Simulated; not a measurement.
# C3H5CuN2S: results and run times by method

C3H5CuN2S has 12 atoms, and is taken here as neutral and with spin multiplicity 1. A run at the CCSD(T)/def2-SVP level (144 basis functions) took 32 s, on 4 threads of an Arm Neoverse V2, building on an earlier run. Every run below took under a minute.

Neighbour distances include: Cu–S 2.14 Å, Cu–C 1.86 Å, C–N 1.37 to 1.38 Å, C–C 1.36 Å. Single points, run with an electronic-structure code. Settings: no search from other starts. Hardware for each run: 4 threads of an Arm Neoverse V2.

| Method | Basis | Energy (hartree) | Correlation energy (hartree) | HOMO–LUMO gap (eV) | Dipole (D) | Wall time | Notes |
| --- | --- | --- | --- | --- | --- | --- | --- |
| PBE-D4 | def2-TZVP (267 functions) | −2265.03003 | – | 2.67 | – | 3.7 s | started from an earlier run |
| B97M-V | def2-TZVP (267 functions) | −2265.24105 | – | 3.08 | – | 16 s | started from an earlier run |
| r²SCAN-D4 | def2-TZVP (267 functions) | −2265.54001 | – | 3.01 | – | 7.5 s | started from an earlier run |
| HF | 6-31G (95 functions) | −2261.46176 | – | 10.41 | – | 0.75 s |  |
| B3LYP-D4 | 6-31G (95 functions) | −2265.25645 | – | 4.38 | – | 1.6 s |  |
| PBE0-D4 | def2-TZVP (267 functions) | −2265.05879 | – | 4.60 | 10.23 | 9.5 s | started from an earlier run; also forces |
| ωB97X-V | def2-TZVP (267 functions) | −2265.40398 | – | 9.04 | – | 14 s | started from an earlier run |
| B2PLYP | def2-TZVP (267 functions) | −2265.07868 | – | – | – | 10 s | 19 frozen orbitals; started from an earlier run |
| MP2 | def2-TZVP (267 functions) | −2263.50122 | −1.50991 | – | – | 6.5 s | 19 frozen orbitals; started from an earlier run |
| RPA@PBE | def2-TZVP (267 functions) | −2264.08255 | −2.20414 | – | – | 10 s | 19 frozen orbitals; started from an earlier run |
| CCSD(T) | def2-SVP (144 functions) | −2262.60993 | −1.23668 | – | – | 32 s | 19 frozen orbitals; started from an earlier run |

No ratio to PBE-D4/def2-TZVP is drawn for the higher levels, because of different settings or a start from an earlier run.

The CCSD(T)/def2-SVP run was launched with `dft run in.yaml --threads 4 --pin off --events-out ev --progress --plain --max-ram 4787MiB`.

Each time is the wall time of a single run on a shared host, where other jobs can slow it. The times of the program are those of a development build of December 2026. Results belong to these settings; their convergence is not shown here.
